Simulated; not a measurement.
# ZrTi2O6: results and run times by method

The system is a crystal of composition ZrTi2O6. A run at the r²SCAN level (9 atoms, 6×6×4 k mesh) finished in 71 s, on 4 threads of an Intel Xeon 6975P-C (Granite Rapids). Every run below took under five minutes.

Cell: 9 atoms, space group C2, edges of 5.958, 5.958 and 6.488 Å, angles of 90.2°, 90.2° and 58.4°, 21.79 Å³ per atom. Single points, computed with an electronic-structure code. Settings: a 6×6×4 k mesh; no spin polarisation. Each one ran with 4 threads of an Intel Xeon 6975P-C (Granite Rapids).

| Method | Basis | Gap (eV) | Pressure (GPa) | Largest force (eV/Å) | Wall time | Notes |
| --- | --- | --- | --- | --- | --- | --- |
| PBE | PAW, 420 eV | 3.67 | – | – | 6.0 s | started from an earlier run; also analysis of states |
| PBEsol | PAW, 420 eV | 3.63 | −2.3 | 0.144 | 52 s | also forces, stress, bands on a path, DOS, Bader charges, populations and fields on a grid |
| r²SCAN | PAW, 500 eV | 4.13 | −1.8 | 0.148 | 71 s | also forces, stress, bands on a path, DOS, Bader charges, populations and fields on a grid |

No ratio to PBE is drawn for r²SCAN, since the runs differ in settings.

The r²SCAN run was launched with `dft run input.yaml --threads 4 --pin off --max-ram 8192MiB --backend cpu --events-out ev --progress --plain --runs-dir out`.

Times are wall-clock times, each measured once on a shared host, where other jobs can slow it. The program was a development build of December 2026, and later builds may differ in speed. Gaps are read on the k mesh, which can miss the band edges. The results hold for the settings shown, and need not be converged.
